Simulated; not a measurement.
# C3H6Cl2 at 2 levels of theory: results, times and hardware

C3H6Cl2 (SMILES CC=CCl.Cl) has 11 atoms, and is taken here as neutral and with spin multiplicity 1. A run at the r²SCAN-D4/def2-SVP level (108 basis functions) finished in 1.8 s, on 2 threads of an Arm Neoverse V2.

Neighbour distances: C–Cl 1.72 Å, C–C 1.32 to 1.49 Å, Cl–H 1.28 Å, C–H 1.08 to 1.09 Å. No bond of normal length joins C3H5Cl and HCl, which come within 2.28 Å. Single points, run with an electronic-structure code. Hardware for each run: 2 threads of an Arm Neoverse V2.
- r²SCAN-D4 (def2-SVP, 108 functions; no search from other starts): 1.8 s; energy −1037.79759 hartree
- HF (STO-3G, 39 functions): 0.16 s; energy −1024.79564 hartree

No ratio is drawn from the two times, since the runs differ in settings.

The r²SCAN-D4/def2-SVP run was launched with `dft run input.yaml --threads 2 --pin off --max-ram 4350MiB --events-out events.jsonl --progress --plain --runs-dir runs`.

Times are wall-clock times, each measured once on a shared host, where other jobs can slow it. The program was a development build of December 2026, and later builds may differ in speed. Unless noted, its times include a search for a lower state from other starts. Results belong to these settings; their convergence is not shown here.
